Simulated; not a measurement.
# Timings for Mo3Se4S2: PBE, r²SCAN and more

The system is a crystal of composition Mo3Se4S2. A run at the r²SCAN level (9 atoms, 6×6×1 k mesh) took 81 s, on 2 threads of an Arm Neoverse V2.

Cell: 9 atoms, space group P-6m2, edges of 3.273, 3.273 and 28.891 Å, angles of 90°, 90° and 120°, 29.78 Å³ per atom. Single points with forces and stress, computed with an electronic-structure code.

| Method | Basis | k mesh | Gap (eV) | Pressure (GPa) | Largest force (eV/Å) | Wall time | Hardware | Notes |
| --- | --- | --- | --- | --- | --- | --- | --- | --- |
| LDA | PAW, 420 eV | 9×9×1 | 0.58 | −3.7 | 0.401 | 77 s | 2 threads, Intel Xeon at 2.5 GHz (Skylake/Cascade Lake) | no spin polarisation; also Bader charges and fields on a grid |
| PBE | PAW, 420 eV | 9×9×1 | 0.59 | 0.9 | 0.270 | 95 s | 2 threads, Intel Xeon at 2.5 GHz (Skylake/Cascade Lake) | no spin polarisation; also Bader charges and fields on a grid |
| r²SCAN | PAW, 500 eV | 6×6×1 | 0.65 | 0.0 | 0.019 | 81 s | 2 threads, Arm Neoverse V2 | spin-polarised; also populations |

No ratio to PBE is drawn for r²SCAN, since the runs differ in hardware and settings.

The r²SCAN run was launched with `dft run input.yaml --threads 2 --pin off --max-ram 5120MiB --backend cpu --events-out ev --progress --plain --runs-dir out`.

Each time is the wall time of a single run on a host shared with other jobs, which makes it rough. The program was a development build of December 2026, and later builds may differ in speed. Gaps are read on the k mesh, which can miss the band edges. Some runs may not have reached the lowest state. Results belong to these settings; their convergence is not shown here.
